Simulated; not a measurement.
How long does HSE06 take for YB3N4?

The system is a crystal of composition YB3N4. A run at the HSE06 level (8 atoms, 6×6×4 k mesh) needed 2.0 min, on 4 threads of an Arm Neoverse V2.

Cell: 8 atoms, space group Cm, edges of 5.030, 5.030 and 5.327 Å, angles of 99.4°, 99.4° and 31.3°, 8.64 Å³ per atom. Single points with forces, stress and bands on a path, computed with an electronic-structure code. Settings: no spin polarisation. Hardware for each run: 4 threads of an Arm Neoverse V2.

Method  Basis        k mesh   Gap (eV)  Pressure (GPa)  Largest force (eV/Å)  Wall time  Notes
PBE     PAW, 420 eV  10×10×6  0.14      3.0             0.149                 11 s       also fields on a grid
r²SCAN  PAW, 500 eV  10×10×6  0.49      0.0             0.004                 21 s
HSE06   PAW, 420 eV  6×6×4    1.31      −2.7            0.224                 2.0 min

No ratio to PBE is drawn for r²SCAN or HSE06, since the runs differ in settings.

Starting cell: 8 atoms, space group Cm, edges of 5.049, 5.049 and 5.350 Å, angles of 99.4°, 99.4° and 31.4°, 8.75 Å³ per atom. Relaxation of cell and atoms, computed with an electronic-structure code. Settings: plane waves to 500 eV with PAW; an 8×8×4 k mesh; no spin polarisation. r²SCAN took 53 s on 4 threads of an Arm Neoverse V2. Result: relaxed volume 8.64 Å³/atom, gap 0.49 eV.

The HSE06 run was launched with:
    dft run input.yaml --threads 4 --pin off --max-ram 6451MiB --backend cpu --events-out ev --progress --plain --runs-dir out

Each time is the wall time of a single run on a host shared with other jobs, which makes it rough. The program was a development build of December 2026, and later builds may differ in speed. Gaps are read on the k mesh, which can miss the band edges. The results hold for the settings shown, and need not be converged.
